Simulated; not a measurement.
What PBE and PBE0 cost for K3F3

K3F3 has 6 atoms, and is taken here as neutral and with spin multiplicity 3, which need not be its ground state. A run at the PBE0-D4/def2-TZVP level (192 basis functions) needed 39 s, on 4 threads of an Arm Neoverse V1. Every run below took under a minute.

Neighbour distances: K–K 4.22 Å, K–F 2.35 Å. Single points, computed with an electronic-structure code. Settings: def2-TZVP (192 functions); unrestricted; no search from other starts. Each run used 4 threads of an Arm Neoverse V1.

Method     Energy (hartree)  Wall time  Notes
PBE-D4     −2098.59342       20 s       started from an earlier run
r²SCAN-D4  −2099.28300       52 s       started from an earlier run
PBE0-D4    −2098.69132       39 s

No ratio to PBE-D4 is drawn for r²SCAN-D4 or PBE0-D4, because of different settings or a start from an earlier run.

The PBE0-D4 run was launched with:
    dft run in.yaml --threads 4 --pin off --events-out ev --progress --plain --max-ram 3916MiB

Times are wall-clock times, each measured once on a shared host, where other jobs can slow it. The times of the program are those of a development build of December 2026. Results belong to these settings; their convergence is not shown here.
